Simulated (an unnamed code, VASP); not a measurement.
Timings for PbP: r²SCAN

The system is a crystal of composition PbP. A run at the r²SCAN level (2 atoms, 8×8×8 k mesh) finished in 92 s in VASP, with 1 MPI rank on an Intel Xeon Platinum 8488C (Sapphire Rapids).

Starting cell: 2 atoms, space group Cmmm, edges of 3.193, 3.193 and 5.136 Å, angles of 90°, 90° and 104.5°, 25.34 Å³ per atom. Relaxation of cell and atoms, computed with the unnamed code. Further output: fields on a grid. Settings: plane waves to 420 eV with PAW; an 18×18×12 k mesh; no spin polarisation; PBE. Result: relaxed volume 23.47 Å³/atom, no gap.

Another cell: 2 atoms, space group Pm-3m, edges of 4.367 Å, angles of 90°, 41.63 Å³ per atom. Single point with fields on a grid, run with VASP 6.6.1. Settings: plane waves to 520 eV with PAW (P, Pb_d); an 8×8×8 k mesh; no spin polarisation. r²SCAN took 92 s with 1 MPI rank on an Intel Xeon Platinum 8488C (Sapphire Rapids). Result: no gap, pressure −9.8 GPa.

The r²SCAN run was launched with:
    mpirun -np 1 vasp_std > vasp.out

Each time is the wall time of a single run on a shared host, where other jobs can slow it. The unnamed code was a development build of December 2026. The results hold for the settings shown, and need not be converged.
